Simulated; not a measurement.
# How long does r²SCAN take for PtTl2Cl6?

The system is a crystal of composition PtTl2Cl6. A relaxation of cell and atoms at the r²SCAN+rVV10 level (9 atoms, 6×6×6 k mesh) needed 2.3 min, on 4 threads of an AMD EPYC 7B13 (Zen 3). Every run below took under five minutes.

Starting cell: 9 atoms, space group Immm, edges of 7.512 Å, angles of 128°, 126.1° and 78.2°, 29.06 Å³ per atom. Relaxation of cell and atoms, run with an electronic-structure code. Settings: plane waves to 500 eV with PAW; a 6×6×6 k mesh; no spin polarisation. r²SCAN+rVV10 took 2.3 min on 4 threads of an AMD EPYC 7B13 (Zen 3). Result: relaxed volume 28.06 Å³/atom, no gap.

Starting cell: 9 atoms, space group Immm, edges of 8.326 Å, angles of 146.3°, 131.7° and 60.2°, 26.36 Å³ per atom. Relaxation of cell and atoms, run with an electronic-structure code. Settings: plane waves to 420 eV with PAW; a 6×6×6 k mesh; no spin polarisation. PBEsol took 2.2 min on 4 threads of an AMD EPYC 7B13 (Zen 3). Result: relaxed volume 29.06 Å³/atom, no gap.

The r²SCAN+rVV10 run was launched with `dft run input.yaml --threads 4 --pin off --max-ram 4608MiB --backend cpu --events-out ev --progress --plain --runs-dir out`.

Times are wall-clock times, each measured once on a host shared with other jobs, which makes it rough. The times of the program are those of a development build of December 2026. The results hold for the settings shown, and need not be converged.
